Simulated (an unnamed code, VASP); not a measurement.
What r²SCAN cost for K3BiCl6

The system is a periodic cell of composition K3BiCl6. A relaxation of cell and atoms at the r²SCAN+rVV10 level (10 atoms, 6×4×4 k mesh) needed 3.1 min in the unnamed code, on 4 threads of an AMD EPYC 7B13 (Zen 3).

Starting cell: 10 atoms, edges of 4.193, 8.148 and 10.215 Å, angles of 88.9°, 114° and 104.6°, 30.71 Å³ per atom. Relaxation of cell and atoms, run with the unnamed code. Settings: plane waves to 500 eV with PAW; a 6×4×4 k mesh; no spin polarisation. r²SCAN+rVV10 took 3.1 min on 4 threads of an AMD EPYC 7B13 (Zen 3). Result: relaxed volume 29.92 Å³/atom, gap 2.35 eV.

The cell is the same as at the start above. Single point with forces and stress, computed with VASP 6.6.1. Settings: plane waves to 500 eV with PAW (Bi_d, Cl, K_sv); a 4×4×2 k mesh; no spin polarisation; PBEsol. Result: gap 2.06 eV, pressure 0.0 GPa, largest force 0.007 eV/Å.

The r²SCAN+rVV10 run was launched with:
    dft run input.yaml --threads 4 --pin off --max-ram 4608MiB --backend cpu --events-out ev --progress --plain --runs-dir out

Each time is the wall time of a single run on a shared host, where other jobs can slow it. The unnamed code was a development build of December 2026, and later builds may differ in speed. Gaps are read on the k mesh, which can miss the band edges. The results hold for the settings shown, and need not be converged.
